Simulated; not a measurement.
# What PBE and r²SCAN cost for Nb2WS2

The system is a crystal of composition Nb2WS2. A run at the r²SCAN level (5 atoms, 12×12×4 k mesh) needed 48 s, on 1 thread of an Arm Neoverse N1. Every run below took under five minutes.

Cell: 5 atoms, space group P-3m1, edges of 3.220, 3.220 and 10.899 Å, angles of 90°, 90° and 120°, 19.57 Å³ per atom. Single points with forces and stress, computed with an electronic-structure code. Settings: a 12×12×4 k mesh; no spin polarisation. Each one ran with 1 thread of an Arm Neoverse N1.

| Method | Basis | Gap (eV) | Pressure (GPa) | Largest force (eV/Å) | Wall time | Notes |
| --- | --- | --- | --- | --- | --- | --- |
| PBE | PAW, 420 eV | none | 0.0 | 0.004 | 1.9 min | also bands on a path, DOS, Bader charges, populations and fields on a grid |
| r²SCAN | PAW, 500 eV | none | −0.9 | 0.113 | 48 s |  |

No cost ratio is given, since the runs differ in settings.

The r²SCAN run was launched with `dft run input.yaml --threads 1 --pin off --max-ram 2560MiB --backend cpu --events-out ev --progress --plain --runs-dir out`.

Each time is the wall time of a single run on a host shared with other jobs, which makes it rough. The program was a development build of December 2026, and later builds may differ in speed. Results belong to these settings; their convergence is not shown here.
